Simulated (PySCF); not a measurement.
# How long does PBE0 take for C5H13GeNO3?

C5H13GeNO3 (SMILES C[O][GeH2][O]CC(=O)N(C)C) has 23 atoms, and is taken here as neutral and with spin multiplicity 1. An NMR calculation at the PBE0/pcSseg-1 level (259 basis functions) took 47 s in PySCF, on 1 thread of an AMD EPYC 9R45 (Zen 5).

Neighbour distances include: Ge–O 1.79 to 1.81 Å, C–O 1.23 to 1.39 Å, C–N 1.35 to 1.44 Å, C–C 1.52 Å. NMR calculations, computed with PySCF 2.14.0 (with in-house routines). Settings: pcSseg-1 (259 functions); density fitting. Each one ran with 1 thread of an AMD EPYC 9R45 (Zen 5).
- PBE0 (continuum solvent, benzene; also field gradients): 47 s; mean C shielding 111.3 ppm, mean H shielding 27.55 ppm, HOMO–LUMO gap 7.49 eV
- WP04: 43 s; mean C shielding 97.4 ppm, mean H shielding 28.08 ppm, HOMO–LUMO gap 5.86 eV

No cost ratio is given, since the runs differ in settings.

Each time is the wall time of a single run on a host shared with other jobs, which makes it rough. Results belong to these settings; their convergence is not shown here.
